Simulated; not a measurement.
# Timings for C3H7In: r²SCAN, CCSD(T) and more

C3H7In (SMILES CC[CH2][In]) has 11 atoms, and is taken here as neutral and with spin multiplicity 1. A run at the CCSD(T)/def2-SVP level (103 basis functions) finished in 8.1 s, on 2 threads of an Arm Neoverse V2.

Neighbour distances: In–C 2.28 Å, C–C 1.52 to 1.53 Å, C–H 1.10 to 1.11 Å. Single points, run with an electronic-structure code. Settings: core potential. Each run used 2 threads of an Arm Neoverse V2.
- PBE0 (def2-TZVPD, 230 functions; also forces): 6.9 s; energy −308.54969 hartree, HOMO–LUMO gap 3.63 eV, dipole 0.12 D
- MP2 (def2-TZVPP, 241 functions; 7 frozen orbitals): 4.8 s; energy −307.72693 hartree, correlation energy −0.80623 hartree
- CCSD(T) (def2-SVP, 103 functions; 7 frozen orbitals): 8.1 s; energy −307.36840 hartree, correlation energy −0.57945 hartree

No ratio to PBE0/def2-TZVPD is drawn for MP2/def2-TZVPP or CCSD(T)/def2-SVP, since the runs differ in settings.

Another geometry was used too. Neighbour distances: In–C 2.34 Å, C–C 1.53 to 1.54 Å, C–H 1.09 to 1.10 Å. Single point, computed with an electronic-structure code. Settings: def2-SVP (103 functions); no search from other starts; core potential. r²SCAN-D4 took 1.6 s on 2 threads of an Arm Neoverse V2. Result: energy −308.55292 hartree.

The CCSD(T)/def2-SVP run was launched with `dft run input.yaml --threads 2 --pin off --max-ram 4350MiB --events-out events.jsonl --progress --plain --runs-dir runs`.

Each time is the wall time of a single run on a host shared with other jobs, which makes it rough. The times of the program are those of a development build of December 2026. Unless noted, its times include a search for a lower state from other starts. Results belong to these settings; their convergence is not shown here.
